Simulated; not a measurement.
The cost of calculations on Yb4Bi

The system is a crystal of composition Yb4Bi. A run at the r²SCAN level (5 atoms, 8×8×8 k mesh) needed 72 s, on 1 thread of an Intel Xeon 6975P-C (Granite Rapids).

Starting cell: 5 atoms, space group I4/mmm, edges of 5.934 Å, angles of 102.1°, 102.1° and 125.6°, 30.22 Å³ per atom. Relaxation of cell and atoms, computed with an electronic-structure code. Settings: plane waves to 420 eV with PAW; a 4×4×4 k mesh; no spin polarisation. PBE took 65 s on 1 thread of an Intel Xeon 6975P-C (Granite Rapids). Result: relaxed volume 41.81 Å³/atom, no gap.

Another cell: 5 atoms, space group I4/mmm, edges of 6.946 Å, angles of 127.6°, 127.6° and 77.3°, 40.82 Å³ per atom. Single point with forces and stress, computed with an electronic-structure code. Settings: plane waves to 500 eV with PAW; an 8×8×8 k mesh; no spin polarisation. r²SCAN took 72 s on 1 thread of an Intel Xeon 6975P-C (Granite Rapids). Result: no gap, pressure −0.7 GPa, largest force 0.188 eV/Å.

The r²SCAN run was launched with:
    dft run input.yaml --threads 1 --pin off --max-ram 2560MiB --backend cpu --events-out ev --progress --plain --runs-dir out

Times are wall-clock times, each measured once on a host shared with other jobs, which makes it rough. The program was a development build of December 2026, and later builds may differ in speed. Results belong to these settings; their convergence is not shown here.
